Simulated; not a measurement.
Timings for GaAl: PBE, full CI and more

GaAl has 2 atoms, and is taken here with a charge of +1 and with spin multiplicity 2. A run at the full CI/cc-pVDZ level (45 basis functions) took 4.8 s, on 1 thread of an Intel Xeon Platinum 8488C (Sapphire Rapids).

Neighbour distances: Ga–Al 3.02 Å. Single points, run with an electronic-structure code.

Method     Basis                     Energy (hartree)  Correlation energy (hartree)  Wall time  Hardware                                               Notes
PBE        cc-pVDZ (45 functions)    −2166.54368       –                             1.9 s      1 thread, Intel Xeon Platinum 8488C (Sapphire Rapids)  unrestricted
B97M-V     cc-pVDZ (45 functions)    −2166.53520       –                             6.0 s      1 thread, Intel Xeon Platinum 8488C (Sapphire Rapids)  unrestricted
r²SCAN     cc-pVDZ (45 functions)    −2166.91564       –                             4.5 s      1 thread, Intel Xeon Platinum 8488C (Sapphire Rapids)  unrestricted; also forces
HF         cc-pVDZ (45 functions)    −2164.90161       –                             2.3 s      1 thread, Intel Xeon Platinum 8488C (Sapphire Rapids)  unrestricted
B3LYP      cc-pVDZ (45 functions)    −2167.04566       –                             2.4 s      1 thread, Intel Xeon Platinum 8488C (Sapphire Rapids)  unrestricted
CAM-B3LYP  cc-pVDZ (45 functions)    −2167.08839       –                             1.4 s      1 thread, Intel Xeon Platinum 8488C (Sapphire Rapids)  unrestricted
PBE0       cc-pVDZ (45 functions)    −2166.60237       –                             1.7 s      1 thread, Intel Xeon Platinum 8488C (Sapphire Rapids)  unrestricted; also forces
B2PLYP     cc-pVDZ (45 functions)    −2166.44255       –                             2.1 s      1 thread, Intel Xeon Platinum 8488C (Sapphire Rapids)  19 frozen orbitals; unrestricted
MP2        def2-SVPD (62 functions)  −2164.66052       −0.05924                      3.2 s      1 thread, Intel Xeon Platinum 8488C (Sapphire Rapids)  19 frozen orbitals; unrestricted
RPA@PBE    cc-pVDZ (45 functions)    −2165.03598       −0.15483                      2.8 s      1 thread, Intel Xeon Platinum 8488C (Sapphire Rapids)  19 frozen orbitals; unrestricted
CCSD(T)    cc-pVDZ (45 functions)    −2164.98961       −0.08799                      3.8 s      1 thread, Intel Xeon Platinum 8488C (Sapphire Rapids)  19 frozen orbitals; unrestricted; also forces
CCSD(T)    cc-pVTZ (77 functions)    −2165.07266       −0.09510                      13 s       1 thread, AMD EPYC 7R13 (Zen 3)                        19 frozen orbitals; unrestricted; also forces
CCSDT(Q)   cc-pVDZ (45 functions)    −2164.99031       −0.08870                      5.5 s      1 thread, Intel Xeon Platinum 8488C (Sapphire Rapids)  19 frozen orbitals; unrestricted
CCSDTQ     cc-pVTZ (77 functions)    −2165.07339       −0.10347                      14 s       1 × NVIDIA H100 + 2 threads, AMD EPYC 7R13 (Zen 3)     19 frozen orbitals; restricted open-shell
full CI    cc-pVDZ (45 functions)    −2164.99025       –                             4.8 s      1 thread, Intel Xeon Platinum 8488C (Sapphire Rapids)  19 frozen orbitals; restricted open-shell

No ratio to PBE/cc-pVDZ is drawn for the higher levels, because of different hardware or settings or searches for a lower state. CCSDT(Q)/cc-pVDZ lies 0.70 millihartree below CCSD(T)/cc-pVDZ. A busy host probably lengthened the run of HF/cc-pVDZ.

The full CI/cc-pVDZ run was launched with:
    dft run in.yaml --threads 1 --pin off --events-out ev --progress --plain --max-ram 2393MiB

Times are wall-clock times, each measured once on a host shared with other jobs, which makes it rough. Other jobs may have used the GPU too. The times of the program are those of a development build of December 2026. Unless noted, its times include a search for a lower state from other starts. Results belong to these settings; their convergence is not shown here.
